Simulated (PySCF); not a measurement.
# How long does PBE0 take for C4H9F3Si2?

C4H9F3Si2 (SMILES FC(F)(F)[SiH]1CCC[SiH2]1) has 18 atoms, and is taken here as neutral and with spin multiplicity 1. An NMR calculation at the PBE0/pcSseg-1 level (212 basis functions) needed 1.9 min in PySCF, on 1 thread of an Intel Xeon at 2.5 GHz.

Neighbour distances include: Si–Si 2.34 Å, Si–C 1.90 to 1.93 Å, C–F 1.34 to 1.35 Å, C–C 1.54 Å. NMR calculations, run with PySCF 2.14.0 (with in-house routines). Settings: pcSseg-1 (212 functions); density fitting. Hardware for each run: 1 thread of an Intel Xeon at 2.5 GHz.

| Method | Mean C shielding (ppm) | Mean H shielding (ppm) | HOMO–LUMO gap (eV) | Wall time | Notes |
| --- | --- | --- | --- | --- | --- |
| B97-2 | 137.1 | 29.25 | 7.42 | 80 s |  |
| PBE0 | 137.6 | 29.11 | 7.63 | 1.9 min | also field gradients and fields on a grid |

No ratio is drawn from the two times, since the runs differ in settings.

Times are wall-clock times, each measured once on a shared host, where other jobs can slow it. The results hold for the settings shown, and need not be converged.
